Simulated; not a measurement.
# RbNH2 at 2 levels of theory: results, times and hardware

The system is a crystal of composition RbNH2. A relaxation of cell and atoms at the r²SCAN+rVV10 level (8 atoms, 6×6×6 k mesh) needed 39 s, on 4 threads of an Intel Xeon 6975P-C (Granite Rapids).

Starting cell: 8 atoms, space group C2/c, edges of 7.047, 7.047 and 6.824 Å, angles of 138.8°, 138.8° and 38°, 15.81 Å³ per atom. Relaxation of cell and atoms, run with an electronic-structure code. Settings: plane waves to 500 eV with PAW; a 6×6×6 k mesh; no spin polarisation. r²SCAN+rVV10 took 39 s on 4 threads of an Intel Xeon 6975P-C (Granite Rapids). Result: relaxed volume 15.40 Å³/atom, gap 2.24 eV.

Starting cell: 8 atoms, space group C2/c, edges of 5.497, 5.497 and 5.596 Å, angles of 116.9°, 116.9° and 56.6°, 15.13 Å³ per atom. Relaxation of cell and atoms, computed with an electronic-structure code. Settings: plane waves to 420 eV with PAW; a 6×6×4 k mesh; no spin polarisation. PBEsol took 40 s on 4 threads of an Intel Xeon 6975P-C (Granite Rapids). Result: relaxed volume 15.81 Å³/atom, gap 1.59 eV.

The r²SCAN+rVV10 run was launched with `dft run input.yaml --threads 4 --pin off --max-ram 4608MiB --backend cpu --events-out ev --progress --plain --runs-dir out`.

Each time is the wall time of a single run on a shared host, where other jobs can slow it. The program was a development build of December 2026, and later builds may differ in speed. Gaps are read on the k mesh, which can miss the band edges. Results belong to these settings; their convergence is not shown here.
